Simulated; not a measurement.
# The cost of calculations on CH5BFNSi

CH5BFNSi (SMILES BN1[SiH2]C1F) has 10 atoms, and is taken here as neutral and with spin multiplicity 1. A run at the CCSD(T)/def2-TZVPP level (236 basis functions) finished in 92 s, on 4 threads of an Arm Neoverse V1. Every run below took under five minutes.

Neighbour distances include: Si–N 1.72 Å, Si–C 1.85 Å, C–F 1.37 Å, C–N 1.45 Å. Single points, run with an electronic-structure code. Hardware for each run: 4 threads of an Arm Neoverse V1.

| Method | Basis | Energy (hartree) | Correlation energy (hartree) | HOMO–LUMO gap (eV) | Dipole (D) | Wall time | Notes |
| --- | --- | --- | --- | --- | --- | --- | --- |
| PBE-D4 | def2-TZVPP (236 functions) | −509.73082 | – | 4.88 | 2.31 | 2.2 s | also forces |
| r²SCAN-D4 | def2-TZVPP (236 functions) | −509.99223 | – | 5.49 | 2.36 | 4.2 s | also forces |
| PBE0-D4 | def2-TZVPP (236 functions) | −509.77030 | – | 7.16 | – | 2.5 s |  |
| ωB97M-V | def2-TZVPP (236 functions) | −510.03298 | – | 11.19 | 2.56 | 9.0 s | also forces |
| ωB97X-V | def2-TZVPP (236 functions) | −510.01816 | – | 11.59 | – | 6.5 s |  |
| B2PLYP | def2-TZVPP (236 functions) | −509.85199 | – | – | – | 4.3 s | 9 frozen orbitals |
| MP2 | def2-QZVPP (448 functions) | −509.28254 | −0.89802 | – | – | 17 s | 9 frozen orbitals |
| CCSD(T) | def2-TZVPP (236 functions) | −509.26931 | −0.90402 | – | – | 92 s | 9 frozen orbitals |

With matching settings and hardware, r²SCAN-D4/def2-TZVPP took about 1.9 times as long as PBE-D4/def2-TZVPP, and ωB97M-V/def2-TZVPP about 4.2 times. No ratio to PBE-D4/def2-TZVPP is drawn for the other higher levels, since the runs differ in settings.

The CCSD(T)/def2-TZVPP run was launched with `dft run in.yaml --threads 4 --pin off --events-out ev --progress --plain --max-ram 10444MiB`.

Times are wall-clock times, each measured once on a shared host, where other jobs can slow it. The program was a development build of December 2026, and later builds may differ in speed. Unless noted, its times include a search for a lower state from other starts. The results hold for the settings shown, and need not be converged.
